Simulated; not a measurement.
# Timings for Si22SbO48: PBE, HSE06 and more

The system is a supercell of composition Si22SbO48 with a charge of −1 per cell. A run at the HSE06 level (71 atoms, 1×1×1 shifted k mesh) needed 34 s, on one NVIDIA H100 GPU and 2 threads of an AMD EPYC 7R13 (Zen 3).

Cell: 71 atoms, edges of 9.902, 9.902 and 10.886 Å, angles of 90°, 90° and 120°, 13.02 Å³ per atom. Single points with forces, populations and analysis of states, computed with an electronic-structure code. Settings: a 1×1×1 shifted k mesh; no spin polarisation; symmetry off.
- PBE (plane waves to 420 eV with PAW): 8.8 s on one NVIDIA H100 GPU and 4 threads of an AMD EPYC 7R13 (Zen 3); gap 2.45 eV, largest force 0.415 eV/Å
- r²SCAN (plane waves to 500 eV with PAW): 11 s on one NVIDIA H100 GPU and 2 threads of an AMD EPYC 7R13 (Zen 3); gap 2.93 eV, largest force 0.410 eV/Å
- HSE06 (plane waves to 420 eV with PAW): 34 s on one NVIDIA H100 GPU and 2 threads of an AMD EPYC 7R13 (Zen 3); gap 4.13 eV, largest force 0.632 eV/Å

No ratio to PBE is drawn for r²SCAN or HSE06, since the runs differ in hardware or settings. The gap is 1.68 eV wider with HSE06 than with PBE.

The HSE06 run was launched with `dft run in.yaml --threads 2 --pin off --max-ram 20900MiB --runs-dir r --events-out ev --progress --plain --backend cuda --devices 0, --max-vram 18GiB`.

Each time is the wall time of a single run on a host shared with other jobs, which makes it rough. Other jobs may have used the GPU too. The times of the program are those of a development build of December 2026. Gaps lie between the cell's highest filled and lowest empty level on the k mesh. The 1×1×1 mesh is coarse, and a denser one would cost more. The results hold for the settings shown, and need not be converged.
